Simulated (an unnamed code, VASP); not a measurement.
# What PBE and r²SCAN cost for V2CdO4

The system is a crystal of composition V2CdO4. A run at the r²SCAN+U level (14 atoms, 6×6×6 k mesh) finished in 18 min in VASP, with 1 MPI rank on an Intel Xeon Platinum 8488C (Sapphire Rapids).

Starting cell: 14 atoms, space group I4_1/amd, edges of 6.096, 6.202 and 6.202 Å, angles of 58.9°, 60.6° and 60.6°, 11.84 Å³ per atom. Relaxation of cell and atoms, computed with the unnamed code. Further output: populations. Settings: plane waves to 420 eV with PAW; an 8×8×8 k mesh; spin-polarised; PBE. Result: relaxed volume 11.84 Å³/atom, no gap.

Another cell: 14 atoms, space group Fd-3m, edges of 6.148 Å, angles of 60°, 11.74 Å³ per atom. Single point with forces and stress, run with VASP 6.6.1. Settings: plane waves to 660 eV with PAW (Cd, O, V_sv); a 6×6×6 k mesh; no spin polarisation. r²SCAN+U (U = 1 eV on V) took 18 min with 1 MPI rank on an Intel Xeon Platinum 8488C (Sapphire Rapids). Result: no gap, pressure −3.3 GPa, largest force 0.280 eV/Å.

The time of r²SCAN+U includes a first step with PBE, which took 5.0 min.

Each step of the r²SCAN+U run was launched with `mpirun -np 1 vasp_std > vasp.out`.

Each time is the wall time of a single run on a host shared with other jobs, which makes it rough. The unnamed code was a development build of December 2026. The results hold for the settings shown, and need not be converged.
